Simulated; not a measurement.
# How long does r²SCAN take for C2HF2Li?

C2HF2Li has 6 atoms, and is taken here as neutral and with spin multiplicity 1. A run at the r²SCAN-D4/def2-SVP level (70 basis functions) finished in 4.2 s, on 1 thread of an AMD EPYC (Zen 3). Every run below took under ten seconds.

Neighbour distances: C–F 1.30 Å, C–C 1.19 Å, Li–F 1.54 to 1.96 Å, C–H 1.05 Å. Single points, computed with an electronic-structure code. Hardware for each run: 1 thread of an AMD EPYC (Zen 3).
- r²SCAN-D4 (def2-SVP, 70 functions; no search from other starts): 4.2 s; energy −283.60002 hartree
- HF (STO-3G, 26 functions): 0.69 s; energy −278.70458 hartree

No cost ratio is given, since the runs differ in settings.

The r²SCAN-D4/def2-SVP run was launched with `dft run input.yaml --threads 1 --pin off --max-ram 2610MiB --events-out events.jsonl --progress --plain --runs-dir runs`.

Each time is the wall time of a single run on a shared host, where other jobs can slow it. The program was a development build of December 2026, and later builds may differ in speed. Unless noted, its times include a search for a lower state from other starts. The results hold for the settings shown, and need not be converged.
